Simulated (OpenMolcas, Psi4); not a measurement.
# How long does CCSD(T) take for CH6GaN?

CH6GaN has 9 atoms, and is taken here with a charge of +1 and with spin multiplicity 2. A run at the CCSD(T)/6-31G* level (72 basis functions) took 97 s in Psi4, on 1 thread of an AMD EPYC 7R43 (Zen 3).

Neighbour distances include: Ga–N 1.82 Å, Ga–C 1.96 Å, Ga–H 1.57 Å, N–H 1.01 Å. Single points, run with Psi4 1.11. Settings: 6-31G* (72 functions); unrestricted.

| Method | Energy (hartree) | Correlation energy (hartree) | Wall time | Hardware | Notes |
| --- | --- | --- | --- | --- | --- |
| PBE | −2020.28520 | – | 3.0 min | 1 thread, Intel Xeon Platinum 8259CL (Cascade Lake) | also forces |
| HF | −2018.48780 | – | 5.7 s | 1 thread, AMD EPYC 7R43 (Zen 3) |  |
| B3LYP | −2020.75687 | – | 48 s | 1 thread, Intel Xeon Platinum 8259CL (Cascade Lake) | also forces |
| HSE06 | −2020.34155 | – | 42 s | 1 thread, Intel Xeon 6975P-C (Granite Rapids) |  |
| ωB97M-V | −2020.54330 | – | 5.6 min | 1 thread, AMD EPYC 7R43 (Zen 3) |  |
| B2PLYP | −2020.22460 | – | 34 s | 1 thread, AMD EPYC 7R43 (Zen 3) | 11 frozen orbitals; density fitting for correlation |
| MP2 | −2018.97973 | −0.49194 | 11 s | 1 thread, AMD EPYC 7R43 (Zen 3) | 11 frozen orbitals |
| MP3 | −2018.98425 | −0.49645 | 14 s | 1 thread, AMD EPYC 7R43 (Zen 3) | 11 frozen orbitals |
| CCSD | −2019.00236 | −0.51456 | 48 s | 1 thread, AMD EPYC 7R43 (Zen 3) | 11 frozen orbitals |
| CCSD(T) | −2019.01311 | −0.52532 | 97 s | 1 thread, AMD EPYC 7R43 (Zen 3) | 11 frozen orbitals |

At the same numerical settings on the same kind of machine, MP3 took about 1.3 times as long as MP2, and CCSD(T) about 9.2 times. No ratio to MP2 is drawn for CCSD, because of possibly different loads on the hosts. MP2 gives 94 % of the correlation energy of CCSD(T).

The geometry is the same as above. Single points, computed with OpenMolcas 26.06. Settings: 6-31G* (72 functions). Each run used 1 thread of an Intel Xeon Platinum 8259CL (Cascade Lake).

| Method | Energy (hartree) | Notes |
| --- | --- | --- |
| PBE | −2020.27737 | unrestricted |
| r²SCAN | −2020.62929 | unrestricted |
| HF | −2018.48780 | unrestricted |
| B3LYP | −2020.75687 | unrestricted |
| CCSD(T) | −2019.01308 | 11 frozen orbitals; restricted open-shell |

The CCSD(T) (Psi4) run was launched with `psi4 -i calc.dat -o calc.out -n 1`.

Times are wall-clock times, each measured once on a host shared with other jobs, which makes it rough. Results belong to these settings; their convergence is not shown here.
